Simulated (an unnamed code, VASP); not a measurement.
# MoS2: results and run times by method

The system is a crystal of composition MoS2. A run at the G₀W₀@PBE level (3 atoms, 6×6×2 k mesh) finished in 2.1 min in the unnamed code, on one NVIDIA H100 GPU and 2 threads of an AMD EPYC 7R13 (Zen 3).

Cell: 3 atoms, space group P-6m2, edges of 3.184, 3.184 and 17.335 Å, angles of 90°, 90° and 120°, 50.73 Å³ per atom. Single points, run with the unnamed code. Settings: no spin polarisation.

| Method | Basis | k mesh | Gap (eV) | Largest force (eV/Å) | Wall time | Hardware | Notes |
| --- | --- | --- | --- | --- | --- | --- | --- |
| PBE | PAW, 420 eV | 10×10×2 | 1.73 | 0.217 | 3.7 s | 2 threads, Intel Xeon at 2.7 GHz | also forces and stress |
| r²SCAN | PAW, 500 eV | 10×10×2 | 1.81 | 0.018 | 35 s | 2 threads, Intel Xeon at 2.5 GHz (Skylake/Cascade Lake) | also forces, stress and bands on a path |
| HF | PAW, 420 eV | 5×5×1 | 7.01 | 0.452 | 46 s | 1 × NVIDIA H100 + 2 threads, AMD EPYC 7R13 (Zen 3) | also forces, stress and bands on a path |
| B3LYP | PAW, 420 eV | 5×5×1 | 2.95 | 0.214 | 26 s | 1 × NVIDIA H100 + 2 threads, AMD EPYC 7R13 (Zen 3) | also forces, stress and bands on a path |
| HSE06 | PAW, 420 eV | 5×5×1 | 2.54 | 0.296 | 22 s | 1 × NVIDIA H100 + 2 threads, AMD EPYC 7R13 (Zen 3) | also forces, stress and bands on a path |
| PBE0 | PAW, 420 eV | 5×5×1 | 3.23 | 0.290 | 22 s | 1 × NVIDIA H100 + 2 threads, AMD EPYC 7R13 (Zen 3) | also forces, stress and bands on a path |
| G₀W₀@HSE06 | PAW, 420 eV | 6×6×2 | 2.49 | – | 80 s | 1 × NVIDIA H100 + 2 threads, AMD EPYC 7R13 (Zen 3) | 454 empty bands; screening to 120 eV; contour deformation |
| G₀W₀@PBE | PAW, 420 eV | 6×6×2 | 2.29 | – | 2.1 min | 1 × NVIDIA H100 + 2 threads, AMD EPYC 7R13 (Zen 3) | 1127 empty bands; screening to 220 eV; contour deformation |
| G₀W₀@PBEsol | PAW, 420 eV | 6×6×2 | 2.28 | – | 2.2 min | 1 × NVIDIA H100 + 2 threads, AMD EPYC 7R13 (Zen 3) | 1127 empty bands; screening to 220 eV; contour deformation |

No ratio to PBE is drawn for the higher levels, since the runs differ in hardware and settings. The 2.49 eV of G₀W₀@HSE06 is a quasiparticle gap; its starting point has 2.10 eV.

Starting cell: 3 atoms, space group P-6m2, edges of 3.149, 3.149 and 6.689 Å, angles of 90°, 90° and 120°, 19.15 Å³ per atom. Relaxations of cell and atoms, computed with VASP 6.6.1. Settings: plane waves to 600 eV with PAW (Mo_sv, S); a 12×12×4 k mesh; no spin polarisation.

| Method | Relaxed volume (Å³/atom) | Gap (eV) |
| --- | --- | --- |
| PBE-D4 | 19.16 | 1.24 |
| r²SCAN+rVV10 | 19.77 | 1.34 |

The cell relaxes to 19.77 Å³ per atom with r²SCAN+rVV10, against 19.16 with PBE-D4. r²SCAN+rVV10 includes a first step with PBE.

Each step of the r²SCAN+rVV10 run was launched with `mpirun -np 1 vasp_std > vasp.out`.

Times are wall-clock times, each measured once on a shared host, where other jobs can slow it. Other jobs may have used the GPU too. The times of the unnamed code are those of a development build of December 2026. Gaps are read on the k mesh, which can miss the band edges. Results belong to these settings; their convergence is not shown here.
